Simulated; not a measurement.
How long does r²SCAN take for GeSiH3TeF?

GeSiH3TeF has 7 atoms, and is taken here as neutral and with spin multiplicity 1. A run at the r²SCAN-D4/def2-SVP level (105 basis functions) needed 2.5 s, on 2 threads of an Arm Neoverse V1.

Neighbour distances: Ge–Te 2.36 Å, Si–F 1.62 Å, Si–H 1.45 to 1.46 Å. No bond of normal length joins SiH3F and GeTe, which come within 2.85 Å. Single points, run with an electronic-structure code. Each one ran with 2 threads of an Arm Neoverse V1.

Method     Basis                     Energy (hartree)  Wall time  Notes
r²SCAN-D4  def2-SVP (105 functions)  −2735.82849       2.5 s      no search from other starts; core potential
HF         STO-3G (62 functions)     −8984.27560       0.71 s

No ratio is drawn from the two times, since the runs differ in settings.

The r²SCAN-D4/def2-SVP run was launched with:
    dft run input.yaml --threads 2 --pin off --max-ram 4350MiB --events-out events.jsonl --progress --plain --runs-dir runs

Times are wall-clock times, each measured once on a host shared with other jobs, which makes it rough. The times of the program are those of a development build of December 2026. Unless noted, its times include a search for a lower state from other starts. The results hold for the settings shown, and need not be converged.
